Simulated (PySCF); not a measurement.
# The cost of calculations on CeNH6

CeNH6 has 8 atoms, and is taken here with a charge of +1 and with spin multiplicity 1. A run at the TPSSh level (74 basis functions) needed 19 s in PySCF, on 2 threads of an Intel Xeon at 2.5 GHz (Skylake/Cascade Lake), building on an earlier run. Every run below took under a minute.

Neighbour distances: Ce–N 2.49 Å, Ce–H 1.93 Å, N–H 1.03 Å. Single points with forces, computed with PySCF 2.14.0. Settings: Ce lcecp-2-SVP with ECP46, H def2-SVP, N def2-SVP (74 functions); density fitting; started from an earlier run. Each one ran with 2 threads of an Intel Xeon at 2.5 GHz (Skylake/Cascade Lake).

| Method | Energy (hartree) | HOMO–LUMO gap (eV) | Wall time |
| --- | --- | --- | --- |
| TPSS | −96.60316 | 3.75 | 19 s |
| TPSSh | −96.58738 | 4.59 | 19 s |

No ratio is drawn from the two times, because of a start from an earlier run.

The TPSSh run was launched with `OMP_NUM_THREADS=2 python run.py`.

Times are wall-clock times, each measured once on a shared host, where other jobs can slow it. Results belong to these settings; their convergence is not shown here.
